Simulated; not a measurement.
# The cost of calculations on CHS2Sn

CHS2Sn (SMILES C1=[S]=[Sn][S]1) has 5 atoms, and is taken here as neutral and with spin multiplicity 2. A run at the CCSD(T)/def2-SVP level (81 basis functions) needed 63 s, on 1 thread of an AMD EPYC (Zen 3). Every run below took under five minutes.

Neighbour distances: Sn–S 2.59 Å, C–S 1.70 Å, C–H 1.10 Å. Single points, computed with an electronic-structure code. Settings: unrestricted; core potential. Each run used 1 thread of an AMD EPYC (Zen 3).
- PBE0 (def2-TZVPD, 194 functions; also forces): 50 s; energy −1049.14926 hartree, dipole 0.96 D
- MP2 (def2-TZVPP, 179 functions; 15 frozen orbitals): 74 s; energy −1047.72332 hartree, correlation energy −0.79935 hartree
- CCSD(T) (def2-SVP, 81 functions; 15 frozen orbitals): 63 s; energy −1047.12483 hartree, correlation energy −0.52935 hartree

No ratio to PBE0/def2-TZVPD is drawn for MP2/def2-TZVPP or CCSD(T)/def2-SVP, since the runs differ in settings.

Another geometry was used too. Neighbour distances: Sn–S 2.50 Å, C–S 1.70 Å, C–H 1.07 Å. Single point, computed with an electronic-structure code. Settings: def2-SVP (81 functions); unrestricted; no search from other starts; core potential. r²SCAN-D4 took 12 s on 1 thread of an AMD EPYC (Zen 3). Result: energy −1049.15077 hartree.

The CCSD(T)/def2-SVP run was launched with `dft run input.yaml --threads 1 --pin off --max-ram 2610MiB --events-out events.jsonl --progress --plain --runs-dir runs`.

Times are wall-clock times, each measured once on a host shared with other jobs, which makes it rough. The times of the program are those of a development build of December 2026. Unless noted, its times include a search for a lower state from other starts. The results hold for the settings shown, and need not be converged.
